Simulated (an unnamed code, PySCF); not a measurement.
# What PBE cost for CCl2FGeN

CCl2FGeN (SMILES N#[C][Ge]([F])([Cl])[Cl]) has 6 atoms, and is taken here as neutral and with spin multiplicity 1.

Neighbour distances: Ge–Cl 2.10 Å, Ge–F 1.71 Å, Ge–C 1.90 Å, C–N 1.15 Å. Single points, computed with PySCF 2.14.0. Each one ran with 1 thread of an Intel Xeon at 2.7 GHz.
- PBE (def2-TZVP, 215 functions; also forces): 5.8 min; energy −3189.43104 hartree, HOMO–LUMO gap 5.92 eV, dipole 2.06 D
- HF (def2-SVP, 110 functions; also forces): 20 s; energy −3185.53087 hartree, HOMO–LUMO gap 15.85 eV, dipole 2.02 D
- B3LYP (6-31G*, 110 functions; also forces): 83 s; energy −3189.93765 hartree, HOMO–LUMO gap 7.72 eV, dipole 1.76 D
- PBE0 (def2-SVP, 110 functions; also forces): 70 s; energy −3188.73881 hartree, HOMO–LUMO gap 8.50 eV, dipole 1.92 D
- CCSD(T) (STO-3G, 51 functions; 22 frozen orbitals): 3.3 s; energy −3150.45219 hartree, correlation energy −0.22586 hartree

With matching settings and hardware, PBE0/def2-SVP took about 3.5 times as long as HF/def2-SVP. No ratio to HF/def2-SVP is drawn for B3LYP/6-31G* or CCSD(T)/STO-3G, since the runs differ in settings.

The geometry is the same as above. Single point, computed with the unnamed code. Settings: cc-pVQZ (351 functions). r²SCAN result: energy −3190.23420 hartree, HOMO–LUMO gap 6.55 eV.

The r²SCAN/cc-pVQZ run was launched with `dft run input.yaml --threads 2 --pin off --max-ram 5400MiB --backend cpu --events-out ev --progress --plain --runs-dir out`.

Each time is the wall time of a single run on a shared host, where other jobs can slow it. The unnamed code was a development build of December 2026. The results hold for the settings shown, and need not be converged.
